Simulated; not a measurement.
# Cr23C6: results and run times by method

The system is a periodic cell of composition Cr23C6. A relaxation of cell and atoms at the r²SCAN level (29 atoms, 6×6×6 k mesh) needed 3.6 min, on 4 threads of an Arm Neoverse V2. Every run below took under five minutes.

Starting cell: 29 atoms, space group Fm-3m, edges of 7.456 Å, angles of 60°, 10.11 Å³ per atom. Relaxations of cell and atoms, run with an electronic-structure code. Settings: a 6×6×6 k mesh; no spin polarisation. Hardware for each run: 4 threads of an Arm Neoverse V2.
- PBE (plane waves to 420 eV with PAW): 77 s; relaxed volume 10.11 Å³/atom, no gap
- r²SCAN (plane waves to 500 eV with PAW): 3.6 min; relaxed volume 9.93 Å³/atom, no gap

No cost ratio is given, since the runs differ in settings.

The r²SCAN run was launched with `dft run input.yaml --threads 4 --pin off --max-ram 8192MiB --backend cpu --events-out ev --progress --plain --runs-dir out`.

Each time is the wall time of a single run on a shared host, where other jobs can slow it. The times of the program are those of a development build of December 2026. Results belong to these settings; their convergence is not shown here.
